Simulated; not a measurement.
The cost of calculations on C4H6F2O2S

C4H6F2O2S (SMILES O=S1(=O)CCC1C(F)F) has 15 atoms, and is taken here as neutral and with spin multiplicity 1. A run at the r²SCAN-D4/def2-SVP level (160 basis functions) needed 2.5 s, on 4 threads of an Arm Neoverse V1. Every run below took under ten seconds.

Neighbour distances include: S–O 1.43 Å, C–S 1.83 to 1.85 Å, C–F 1.35 to 1.36 Å, C–C 1.51 to 1.54 Å. Single points, computed with an electronic-structure code. Each run used 4 threads of an Arm Neoverse V1.

Method     Basis                     Energy (hartree)  Wall time  Notes
r²SCAN-D4  def2-SVP (160 functions)  −903.49746        2.5 s      no search from other starts
HF         STO-3G (55 functions)     −889.65809        0.28 s

No cost ratio is given, since the runs differ in settings.

The r²SCAN-D4/def2-SVP run was launched with:
    dft run input.yaml --threads 4 --pin off --max-ram 7830MiB --events-out events.jsonl --progress --plain --runs-dir runs

Times are wall-clock times, each measured once on a shared host, where other jobs can slow it. The program was a development build of December 2026, and later builds may differ in speed. Unless noted, its times include a search for a lower state from other starts. Results belong to these settings; their convergence is not shown here.
